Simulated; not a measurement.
# Timings for MgCd7Te8: PBEsol and r²SCAN

The system is a crystal of composition MgCd7Te8. A run at the r²SCAN level (16 atoms, 4×4×4 k mesh) needed 45 s, on 4 threads of an Intel Xeon Platinum 8488C (Sapphire Rapids). Every run below took under five minutes.

Cell: 16 atoms, space group F-43m, edges of 9.168 Å, angles of 60°, 34.06 Å³ per atom. Single points with forces, stress and bands on a path, computed with an electronic-structure code. Settings: a 4×4×4 k mesh; no spin polarisation. Hardware for each run: 4 threads of an Intel Xeon Platinum 8488C (Sapphire Rapids).
- PBEsol (plane waves to 420 eV with PAW): 88 s; gap 0.82 eV, pressure 0.0 GPa, largest force 0.000 eV/Å
- r²SCAN (plane waves to 500 eV with PAW): 45 s; gap 1.45 eV, pressure 1.3 GPa, largest force 0.114 eV/Å

No cost ratio is given, since the runs differ in settings.

The r²SCAN run was launched with `dft run input.yaml --threads 4 --pin off --max-ram 10240MiB --backend cpu --events-out ev --progress --plain --runs-dir out`.

Each time is the wall time of a single run on a shared host, where other jobs can slow it. The program was a development build of December 2026, and later builds may differ in speed. Gaps are read on the k mesh, which can miss the band edges. Results belong to these settings; their convergence is not shown here.
